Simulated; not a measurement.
# The cost of calculations on C2H2Te

C2H2Te has 5 atoms, and is taken here with a charge of +1 and with spin multiplicity 2. A run at the CCSD(T)/def2-TZVPP level (140 basis functions) needed 1.7 min, on 2 threads of an Arm Neoverse V1. Every run below took under five minutes.

Neighbour distances: C–Te 2.17 Å, C–C 1.27 Å, C–H 1.08 Å. Single points, computed with an electronic-structure code. Settings: unrestricted; core potential. Hardware for each run: 2 threads of an Arm Neoverse V1.

| Method | Basis | Energy (hartree) | Correlation energy (hartree) | Wall time | Notes |
| --- | --- | --- | --- | --- | --- |
| PBE-D4 | def2-TZVPP (140 functions) | −344.99600 | – | 2.5 s |  |
| r²SCAN-D4 | def2-TZVPP (140 functions) | −345.15599 | – | 7.5 s |  |
| B3LYP-D4 | def2-TZVPP (140 functions) | −345.19211 | – | 3.7 s |  |
| PBE0-D4 | def2-TZVPP (140 functions) | −345.01326 | – | 3.5 s |  |
| ωB97M-V | def2-TZVPP (140 functions) | −345.03486 | – | 12 s |  |
| B2PLYP | def2-TZVPP (140 functions) | −344.85311 | – | 8.5 s | 6 frozen orbitals |
| MP2 | def2-QZVPP (256 functions) | −344.50974 | −0.91637 | 26 s | 6 frozen orbitals |
| CCSD(T) | def2-TZVPP (140 functions) | −344.34477 | −0.75677 | 1.7 min | 6 frozen orbitals |

No ratio to PBE-D4/def2-TZVPP is drawn for the higher levels, because of different settings or searches for a lower state.

The CCSD(T)/def2-TZVPP run was launched with `dft run in.yaml --threads 2 --pin off --events-out ev --progress --plain --max-ram 4352MiB`.

Each time is the wall time of a single run on a host shared with other jobs, which makes it rough. The program was a development build of December 2026, and later builds may differ in speed. Unless noted, its times include a search for a lower state from other starts. Results belong to these settings; their convergence is not shown here.
